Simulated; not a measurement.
# What LDA and CCSD(T) cost for C4GeN4

C4GeN4 (SMILES N#[C][Ge]([C]#N)([C]#N)[C]#N) has 9 atoms, and is taken here as neutral and with spin multiplicity 1. A run at the CCSD(T)/def2-TZVPP level (296 basis functions) needed 17 s, on one NVIDIA H100 GPU and 2 threads of an AMD EPYC 7R13 (Zen 3). Every run below took under a minute.

Neighbour distances: Ge–C 1.90 Å, C–N 1.15 Å. Single points, run with an electronic-structure code. Each run used one NVIDIA H100 GPU and 2 threads of an AMD EPYC 7R13 (Zen 3).

| Method | Basis | Energy (hartree) | Correlation energy (hartree) | HOMO–LUMO gap (eV) | Wall time | Notes |
| --- | --- | --- | --- | --- | --- | --- |
| LDA | def2-TZVPP (296 functions) | −2442.18801 | – | 5.97 | 4.7 s |  |
| revPBE-D4 | def2-TZVPP (296 functions) | −2448.27196 | – | 6.15 | 5.5 s |  |
| B97M-V | def2-TZVPP (296 functions) | −2448.08256 | – | 6.80 | 7.0 s |  |
| r²SCAN-D4 | def2-TZVPP (296 functions) | −2448.28209 | – | 6.63 | 7.5 s | also forces |
| HSE06-D4 | def2-TZVPP (296 functions) | −2447.78192 | – | 7.83 | 6.5 s |  |
| PBE0-D4 | def2-TZVPP (296 functions) | −2447.79990 | – | 8.62 | 3.6 s |  |
| r²SCANh-D4 | def2-TZVPP (296 functions) | −2448.24686 | – | 7.57 | 3.7 s |  |
| B2PLYP | def2-TZVPP (296 functions) | −2447.87465 | – | – | 6.5 s | 17 frozen orbitals |
| MP2 | def2-QZVPP (545 functions) | −2446.70964 | −1.91033 | – | 9.0 s | 17 frozen orbitals |
| RPA@PBE | def2-TZVPP (296 functions) | −2446.99151 | −2.34891 | – | 6.5 s | 17 frozen orbitals |
| CCSD(T) | def2-TZVPP (296 functions) | −2446.38397 | −1.63913 | – | 17 s | 17 frozen orbitals |

No ratio to LDA/def2-TZVPP is drawn for the higher levels, because of different settings or a GPU on a shared host. A busy host probably lengthened several of these runs.

The CCSD(T)/def2-TZVPP run was launched with `dft run in.yaml --threads 2 --pin off --events-out ev --progress --plain --max-ram 22528MiB --backend cuda --devices 0, --max-vram 18GiB`.

Times are wall-clock times, each measured once on a host shared with other jobs, which makes it rough. Other jobs may have used the GPU too. The times of the program are those of a development build of December 2026. Unless noted, its times include a search for a lower state from other starts. The results hold for the settings shown, and need not be converged.
